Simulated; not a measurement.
# Timings for C4H7ClOS: HF and r²SCAN

C4H7ClOS (SMILES CSCOC=CCl) has 14 atoms, and is taken here as neutral and with spin multiplicity 1. A run at the r²SCAN-D4/def2-SVP level (141 basis functions) finished in 1.9 s, on 4 threads of an Arm Neoverse V2.

Neighbour distances include: C–Cl 1.72 Å, C–S 1.81 to 1.83 Å, C–O 1.36 to 1.39 Å, C–C 1.33 Å. Single points, computed with an electronic-structure code. Each one ran with 4 threads of an Arm Neoverse V2.
- r²SCAN-D4 (def2-SVP, 141 functions; no search from other starts): 1.9 s; energy −1089.58226 hartree
- HF (STO-3G, 50 functions): 0.18 s; energy −1075.25267 hartree

No ratio is drawn from the two times, since the runs differ in settings.

The r²SCAN-D4/def2-SVP run was launched with `dft run input.yaml --threads 4 --pin off --max-ram 7830MiB --events-out events.jsonl --progress --plain --runs-dir runs`.

Times are wall-clock times, each measured once on a shared host, where other jobs can slow it. The times of the program are those of a development build of December 2026. Unless noted, its times include a search for a lower state from other starts. Results belong to these settings; their convergence is not shown here.
